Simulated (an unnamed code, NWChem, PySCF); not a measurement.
# What CCSD cost for C4H14AuClP2

C4H14AuClP2 (SMILES C[PH](C)->[Au]([Cl])<-[PH](C)C) has 22 atoms, and is taken here as neutral and with spin multiplicity 1. A run at the CCSD/ANO-RCC-MB level (104 basis functions) needed 29 s in the unnamed code, on 8 threads of an Intel Xeon 6975P-C (Granite Rapids).

Neighbour distances include: Au–Cl 2.28 Å, Au–P 2.25 to 2.85 Å, C–P 1.82 to 1.83 Å, P–H 1.38 to 1.41 Å. Single points, computed with the unnamed code.

| Method | Basis | Energy (hartree) | Correlation energy (hartree) | HOMO–LUMO gap (eV) | Dipole (D) | Wall time | Hardware | Notes |
| --- | --- | --- | --- | --- | --- | --- | --- | --- |
| r²SCAN-D4 | def2-SVP (212 functions) | −1438.98614 | – | 4.24 | – | 3.9 s | 8 threads, AMD EPYC 7R43 (Zen 3) | no search from other starts; core potential |
| HF | def2-SVP (212 functions) | −1434.97559 | – | 10.79 | 7.84 | 5.7 s | 8 threads, Intel Xeon 6975P-C (Granite Rapids) | core potential; also forces |
| B3LYP | def2-SVP (212 functions) | −1439.19521 | – | 5.22 | 7.01 | 7.8 s | 8 threads, Intel Xeon 6975P-C (Granite Rapids) | core potential; also forces |
| PBE0 | def2-SVP (212 functions) | −1438.48599 | – | 5.62 | 7.12 | 8.4 s | 8 threads, Intel Xeon 6975P-C (Granite Rapids) | core potential; also forces |
| ωB97M-V | ANO-R1 (236 functions) | −20323.57280 | – | 9.22 | – | 21 s | 8 threads, Intel Xeon 6975P-C (Granite Rapids) | low accuracy setting |
| MP2 | def2-SVP (212 functions) | −1436.34652 | −1.37093 | – | – | 15 s | 8 threads, Intel Xeon 6975P-C (Granite Rapids) | 19 frozen orbitals; core potential; also forces |
| CCSD | ANO-RCC-MB (104 functions) | −20315.67992 | −0.41796 | – | – | 29 s | 8 threads, Intel Xeon 6975P-C (Granite Rapids) | no frozen orbitals; scalar-relativistic; also forces |

With matching settings and hardware, MP2/def2-SVP took about 1.9 times as long as B3LYP/def2-SVP. No ratio to B3LYP/def2-SVP is drawn for CCSD/ANO-RCC-MB, since the runs differ in settings.

The geometry is the same as above. Single points with forces, run with PySCF 2.14.0. Settings: def2-SVP (212 functions); core potential.

| Method | Energy (hartree) | Correlation energy (hartree) | HOMO–LUMO gap (eV) | Dipole (D) | Notes |
| --- | --- | --- | --- | --- | --- |
| PBE | −1438.38734 | – | 3.81 | 6.71 | density fitting with def2-universal-jkfit |
| r²SCAN | −1438.97932 | – | 4.24 | 7.02 | density fitting with def2-universal-jkfit |
| HF | −1434.97559 | – | 10.79 | 7.84 |  |
| B3LYP | −1439.19521 | – | 5.22 | 7.01 |  |
| MP2 | −1436.34652 | −1.37093 | – | – | 19 frozen orbitals |

The geometry is the same as above. Single points with forces, computed with NWChem 7.3.0. Settings: def2-SVP (212 functions); core potential.

| Method | Energy (hartree) | Correlation energy (hartree) | HOMO–LUMO gap (eV) | Dipole (D) | Notes |
| --- | --- | --- | --- | --- | --- |
| GAM | −1439.62871 | – | – | 6.96 | unrestricted |
| HF | −1434.97559 | – | – | – |  |
| PBE0 | −1438.48599 | – | 5.62 | 7.12 |  |
| MP2 | −1436.34652 | −1.37093 | – | – | 19 frozen orbitals |

No ratio to GAM is drawn for PBE0 or MP2, since the runs differ in hardware or settings.

The CCSD/ANO-RCC-MB run was launched with `dft run molecule.yaml --threads 8 --pin off --max-ram 17400MiB --events-out events.jsonl --progress --plain --runs-dir runs`.

Times are wall-clock times, each measured once on a shared host, where other jobs can slow it. The unnamed code was a development build of December 2026, and later builds may differ in speed. Unless noted, its times include a search for a lower state from other starts. The results hold for the settings shown, and need not be converged.
